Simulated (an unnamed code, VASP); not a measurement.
# What r²SCAN cost for K2CO3

The system is a crystal of composition K2CO3. A relaxation of cell and atoms at the r²SCAN+rVV10 level (6 atoms, 12×12×4 k mesh) needed 68 min in VASP, with 1 MPI rank on an Intel Xeon.

Starting cell: 6 atoms, space group P-3m1, edges of 2.904, 2.904 and 9.685 Å, angles of 90°, 90° and 120°, 11.79 Å³ per atom. Relaxation of cell and atoms, run with VASP 6.6.1. Settings: plane waves to 660 eV with PAW (C, K_sv, O); a 12×12×4 k mesh; no spin polarisation. r²SCAN+rVV10 took 68 min with 1 MPI rank on an Intel Xeon. Result: relaxed volume 11.92 Å³/atom, no gap.

The time of r²SCAN+rVV10 includes a first relaxation with PBE, which took 12 min.

Starting cell: 6 atoms, space group P1, edges of 2.907, 2.923 and 9.787 Å, angles of 89.5°, 90.3° and 119.3°, 12.09 Å³ per atom. Relaxation of cell and atoms, computed with the unnamed code. Settings: plane waves to 420 eV with PAW; a 9×9×2 k mesh; no spin polarisation; PBEsol. Result: relaxed volume 24.49 Å³/atom, no gap.

Each step of the r²SCAN+rVV10 run was launched with `mpirun -np 1 vasp_std > vasp.out`.

Times are wall-clock times, each measured once on a shared host, where other jobs can slow it. The results hold for the settings shown, and need not be converged.
